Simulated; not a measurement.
The cost of calculations on SiBr

SiBr has 2 atoms, and is taken here with a charge of +1 and with spin multiplicity 3, which need not be its ground state. A run at the CCSDT(Q)/cc-pVDZ level (45 basis functions) finished in 15 s, on 1 thread of an Arm Neoverse V1.

Neighbour distances: Si–Br 2.14 Å. Single points, computed with an electronic-structure code. Hardware for each run: 1 thread of an Arm Neoverse V1.

Method    Basis                     Energy (hartree)  Correlation energy (hartree)  Wall time  Notes
PBE       cc-pVDZ (45 functions)    −2862.66388       –                             5.5 s      unrestricted
r²SCAN    cc-pVDZ (45 functions)    −2863.15283       –                             15 s       unrestricted; also forces
HF        cc-pVDZ (45 functions)    −2860.94612       –                             1.3 s      unrestricted
B3LYP     cc-pVDZ (45 functions)    −2863.23758       –                             2.8 s      unrestricted
r²SCANh   cc-pVDZ (45 functions)    −2863.15035       –                             6.0 s      unrestricted
ωB97X-V   cc-pVDZ (45 functions)    −2862.89931       –                             6.5 s      unrestricted
B2PLYP    cc-pVDZ (45 functions)    −2862.64016       –                             3.9 s      19 frozen orbitals; unrestricted
MP2       def2-SVPD (65 functions)  −2860.84167       −0.27471                      9.0 s      14 frozen orbitals; restricted open-shell
RPA@PBE   cc-pVDZ (45 functions)    −2861.20669       −0.28478                      9.5 s      19 frozen orbitals; unrestricted
BCCD      cc-pVDZ (45 functions)    −2861.11688       −0.17075                      6.5 s      19 frozen orbitals; unrestricted
CCSD(T)   cc-pVDZ (45 functions)    −2861.12358       −0.17745                      7.0 s      19 frozen orbitals; unrestricted; also forces
CCSD(T)   cc-pVTZ (77 functions)    −2861.27479       −0.23793                      24 s       19 frozen orbitals; unrestricted; also forces
CCSDT(Q)  cc-pVDZ (45 functions)    −2861.12515       −0.17903                      15 s       19 frozen orbitals; unrestricted
full CI   STO-3G (27 functions)     −2830.01983       –                             1.7 s      19 frozen orbitals; restricted open-shell

No ratio to PBE/cc-pVDZ is drawn for the higher levels, because of different settings or searches for a lower state. CCSDT(Q)/cc-pVDZ lies 1.57 millihartree below CCSD(T)/cc-pVDZ.

Another geometry was used too. Neighbour distances: Si–Br 2.23 Å. Single points, run with an electronic-structure code. Settings: cc-pVDZ (45 functions). Hardware for each run: 1 thread of an Arm Neoverse V1.

Method          Energy (hartree)  Wall time  Notes
PBE             −2862.66403       5.5 s      unrestricted
SC-NEVPT2(6,5)  −2861.09529       8.5 s      frozen core; restricted open-shell

No ratio is drawn from the two times, since the runs differ in settings.

The CCSDT(Q)/cc-pVDZ run was launched with:
    dft run in.yaml --threads 1 --pin off --events-out ev --progress --plain --max-ram 2393MiB

Each time is the wall time of a single run on a host shared with other jobs, which makes it rough. The program was a development build of December 2026, and later builds may differ in speed. Unless noted, its times include a search for a lower state from other starts. Results belong to these settings; their convergence is not shown here.
